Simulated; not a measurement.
# How long does PBE0 take for C4Si?

C4Si has 5 atoms, and is taken here with a charge of −1 and with spin multiplicity 2. A run at the PBE0-D4/def2-TZVPD level (191 basis functions) finished in 9.5 s, on 4 threads of an Arm Neoverse V2, building on an earlier run. Every run below took under a minute.

Neighbour distances: Si–C 1.76 to 2.19 Å, C–C 1.32 to 1.38 Å. Single points, computed with an electronic-structure code. Settings: def2-TZVPD (191 functions); unrestricted; no search from other starts; started from an earlier run. Each run used 4 threads of an Arm Neoverse V2.

| Method | Energy (hartree) | Wall time |
| --- | --- | --- |
| LDA | −439.07840 | 1.7 s |
| revPBE-D4 | −441.57529 | 8.5 s |
| r²SCAN-D4 | −441.52432 | 13 s |
| PBE0-D4 | −441.31741 | 9.5 s |

No ratio to LDA is drawn for r²SCAN-D4 or PBE0-D4, because of a start from an earlier run. ⟨S²⟩ of the unrestricted determinant reaches 1.36, against 0.75 for a pure spin state.

The PBE0-D4 run was launched with `dft run in.yaml --threads 4 --pin off --events-out ev --progress --plain --max-ram 4787MiB`.

Each time is the wall time of a single run on a host shared with other jobs, which makes it rough. The program was a development build of December 2026, and later builds may differ in speed. Results belong to these settings; their convergence is not shown here.
